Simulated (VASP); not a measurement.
Timings for SrH2: PBE, HSE06 and more

The system is a crystal of composition SrH2. A run at the HSE06 level (6 atoms, 4×4×4 k mesh) took 34 min in VASP, with 1 MPI rank on an Intel Xeon Platinum 8375C (Ice Lake).

Cell: 6 atoms, space group P4_2/mnm, edges of 5.475, 5.475 and 3.988 Å, angles of 90°, 19.92 Å³ per atom. Single points with forces and stress, computed with VASP 6.6.1.

Method   Basis                   k mesh  Gap (eV)  Pressure (GPa)  Largest force (eV/Å)  Wall time  Hardware                                                 Notes
PBE+SOC  PAW (H, Sr_sv), 500 eV  6×6×6   –         0.1             0.000                 3.7 min    1 MPI rank, Intel Xeon Platinum 8488C (Sapphire Rapids)  noncollinear spin; also populations
HF       PAW (H, Sr_sv), 400 eV  4×4×4   10.14     2.4             0.046                 34 min     1 MPI rank, Intel Xeon Platinum 8488C (Sapphire Rapids)  no spin polarisation
HSE06    PAW (H, Sr_sv), 400 eV  4×4×4   3.62      −0.2            0.001                 34 min     1 MPI rank, Intel Xeon Platinum 8375C (Ice Lake)         no spin polarisation
PBE0     PAW (H, Sr_sv), 400 eV  4×4×4   4.33      −0.3            0.000                 27 min     1 MPI rank, Intel Xeon Platinum 8488C (Sapphire Rapids)  no spin polarisation

No ratio to PBE+SOC is drawn for HSE06 or PBE0, since the runs differ in hardware or settings. The times of HF, HSE06 and PBE0 include a first step with PBE, which took 21 s, 21 s and 27 s. A busy host probably lengthened the run of HF.

Starting cell: 6 atoms, space group P4_2/mnm, edges of 5.496, 5.496 and 3.984 Å, angles of 90°, 20.05 Å³ per atom. Relaxation of cell and atoms, run with VASP 6.6.1. Settings: plane waves to 550 eV with PAW (H, Sr_sv); a 4×4×6 k mesh; no spin polarisation. r²SCAN took 5.4 min with 1 MPI rank on an Intel Xeon Platinum 8488C (Sapphire Rapids). Result: relaxed volume 19.97 Å³/atom, gap 2.96 eV.

The time of r²SCAN includes a first relaxation with PBE, which took 70 s.

Each step of the HSE06 run was launched with:
    mpirun -np 1 vasp_std > vasp.out

Times are wall-clock times, each measured once on a host shared with other jobs, which makes it rough. Gaps are read on the k mesh, which can miss the band edges. Results belong to these settings; their convergence is not shown here.
